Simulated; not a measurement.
# What PBE and MP2 cost for SiAsH4

SiAsH4 has 6 atoms, and is taken here as neutral and with spin multiplicity 2. A run at the MP2/def2-SVP level (70 basis functions) needed 0.42 s, on 1 thread of an AMD EPYC 9R45 (Zen 5). Every run below took under ten seconds.

Neighbour distances: Si–As 2.37 Å, As–H 1.53 Å, Si–H 1.49 to 1.50 Å. Single points, computed with an electronic-structure code. Settings: def2-SVP (70 functions); unrestricted. Each run used 1 thread of an AMD EPYC 9R45 (Zen 5).
- PBE: 0.70 s; energy −2526.87531 hartree
- HF: 0.48 s; energy −2525.07907 hartree
- B3LYP: 0.98 s; energy −2527.43946 hartree
- MP2 (14 frozen orbitals): 0.42 s; energy −2525.39907 hartree, correlation energy −0.32000 hartree

No ratio to PBE is drawn for B3LYP or MP2, because of searches for a lower state.

The MP2 run was launched with `dft run molecule.yaml --threads 1 --pin off --max-ram 3480MiB --events-out events.jsonl --progress --plain --runs-dir runs`.

Times are wall-clock times, each measured once on a host shared with other jobs, which makes it rough. The program was a development build of December 2026, and later builds may differ in speed. Unless noted, its times include a search for a lower state from other starts. The results hold for the settings shown, and need not be converged.
